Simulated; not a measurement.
# Timings for SnP: PBE, PBE0 and more

The system is a crystal of composition SnP. A run at the PBE0-D4 level (2 atoms, 5×5×5 k mesh) finished in 66 s, on 1 thread of an Arm Neoverse V1. Every run below took under five minutes.

Cell: 2 atoms, space group Fm-3m, edges of 3.931 Å, angles of 60°, 21.47 Å³ per atom. Single points with forces and stress, computed with an electronic-structure code. Settings: no spin polarisation. Each one ran with 1 thread of an Arm Neoverse V1.
- PBE (all-electron LAPW; 10×10×10 mesh; also bands on a path): 12 s; no gap, pressure 1.5 GPa
- r²SCAN (plane waves to 500 eV with PAW; 10×10×10 mesh; also bands on a path, fields on a grid and field gradients): 8.3 s; no gap, pressure −0.1 GPa
- PBE0-D4 (plane waves to 980 eV with norm-conserving potentials; 5×5×5 mesh): 66 s; no gap, pressure −4.2 GPa

No ratio to PBE is drawn for r²SCAN or PBE0-D4, since the runs differ in settings.

The starting cell is the same as above. Relaxations of cell and atoms, computed with an electronic-structure code. Settings: no spin polarisation.
- PBE (plane waves to 420 eV with PAW; 13×13×13 mesh): 4.2 s on 1 thread of an AMD EPYC 9R45 (Zen 5); relaxed volume 21.86 Å³/atom, no gap
- PBE0 (plane waves to 490 eV with norm-conserving potentials; 5×5×5 mesh; also fields on a grid): 58 s on 1 thread of an Intel Xeon Platinum 8488C (Sapphire Rapids); relaxed volume 20.67 Å³/atom, no gap

No cost ratio is given, since the runs differ in hardware and settings.

The PBE0-D4 run was launched with `dft run input.yaml --threads 1 --pin off --max-ram 2560MiB --backend cpu --events-out ev --progress --plain --runs-dir out`.

Times are wall-clock times, each measured once on a shared host, where other jobs can slow it. The times of the program are those of a development build of December 2026. Results belong to these settings; their convergence is not shown here.
